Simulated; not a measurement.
# What PBE and PBE0 cost for C6H18MoN4

C6H18MoN4 has 29 atoms, and is taken here with a charge of +1 and with spin multiplicity 2. A run at the PBE0-D4/def2-TZVP level (458 basis functions) took 13 s, on one NVIDIA H100 GPU and 2 threads of an AMD EPYC 7R13 (Zen 3). Every run below took under a minute.

Neighbour distances: Mo–N 1.65 to 1.98 Å, C–N 1.45 to 1.46 Å, C–H 1.11 to 1.12 Å. Single points, computed with an electronic-structure code. Settings: def2-TZVP (458 functions); unrestricted; density fitting; core potential. Hardware for each run: one NVIDIA H100 GPU and 2 threads of an AMD EPYC 7R13 (Zen 3).

| Method | Energy (hartree) | Wall time | Notes |
| --- | --- | --- | --- |
| PBE-D4 | −526.15564 | 11 s | no search from other starts; started from an earlier run |
| PBE0-D4 | −526.11723 | 13 s | no search from other starts |
| r²SCAN0-D4 | −526.31587 | 11 s |  |

No ratio to PBE-D4 is drawn for PBE0-D4 or r²SCAN0-D4, since the runs differ in settings. ⟨S²⟩ of the unrestricted determinant reaches 0.91, against 0.75 for a pure spin state.

The PBE0-D4 run was launched with `dft run in.yaml --threads 2 --pin off --events-out ev --progress --plain --max-ram 32768MiB --backend cuda --devices 0, --max-vram 18GiB`.

Times are wall-clock times, each measured once on a shared host, where other jobs can slow it. Other jobs may have used the GPU too. The times of the program are those of a development build of December 2026. Unless noted, its times include a search for a lower state from other starts. The results hold for the settings shown, and need not be converged.
